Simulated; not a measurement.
# The cost of calculations on WCdO3

The system is a crystal of composition WCdO3. A run at the r²SCAN level (5 atoms, 10×10×10 k mesh) needed 24 s, on 1 thread of an Intel Xeon at 2.5 GHz (Skylake/Cascade Lake). Every run below took under a minute.

Cell: 5 atoms, space group Pm-3m, edges of 3.964 Å, angles of 90°, 12.45 Å³ per atom. Single points with forces and stress, computed with an electronic-structure code. Settings: a 10×10×10 k mesh; no spin polarisation. Hardware for each run: 1 thread of an Intel Xeon at 2.5 GHz (Skylake/Cascade Lake).
- PBE+U (plane waves to 420 eV with PAW; U = 4 eV on W): 25 s; no gap, pressure 0.8 GPa
- r²SCAN (plane waves to 500 eV with PAW): 24 s; no gap, pressure −5.6 GPa

No ratio is drawn from the two times, since the runs differ in settings.

The r²SCAN run was launched with `dft run input.yaml --threads 1 --pin off --max-ram 2560MiB --backend cpu --events-out ev --progress --plain --runs-dir out`.

Each time is the wall time of a single run on a host shared with other jobs, which makes it rough. The times of the program are those of a development build of December 2026. The results hold for the settings shown, and need not be converged.
